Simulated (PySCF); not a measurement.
# The cost of calculations on C4H8F2GeO2

C4H8F2GeO2 (SMILES CC(=O)OC(F)(F)[CH2][GeH3]) has 17 atoms, and is taken here as neutral and with spin multiplicity 1. A run at the PBE0/def2-SVP level (184 basis functions) needed 41 s in PySCF, on 1 thread of an Intel Xeon at 2.5 GHz. Every run below took under five minutes.

Neighbour distances include: Ge–C 1.97 Å, C–F 1.35 to 1.36 Å, C–O 1.19 to 1.39 Å, C–C 1.50 Å. NMR calculation, computed with PySCF 2.14.0 (with in-house routines). Settings: 6-31G* (160 functions); density fitting. ωB97X-D took 1.9 min on 1 thread of an Intel Xeon at 2.5 GHz. Result: mean C shielding 116.2 ppm, mean H shielding 30.00 ppm, HOMO–LUMO gap 11.97 eV.

The geometry is the same as above. Single point, computed with PySCF 2.14.0 (with in-house routines). Settings: def2-SVP (184 functions); density fitting. PBE0 took 41 s on 1 thread of an Intel Xeon at 2.5 GHz. Result: energy −2582.95657 hartree, HOMO–LUMO gap 8.15 eV, dipole 3.27 D.

Times are wall-clock times, each measured once on a host shared with other jobs, which makes it rough. The results hold for the settings shown, and need not be converged.
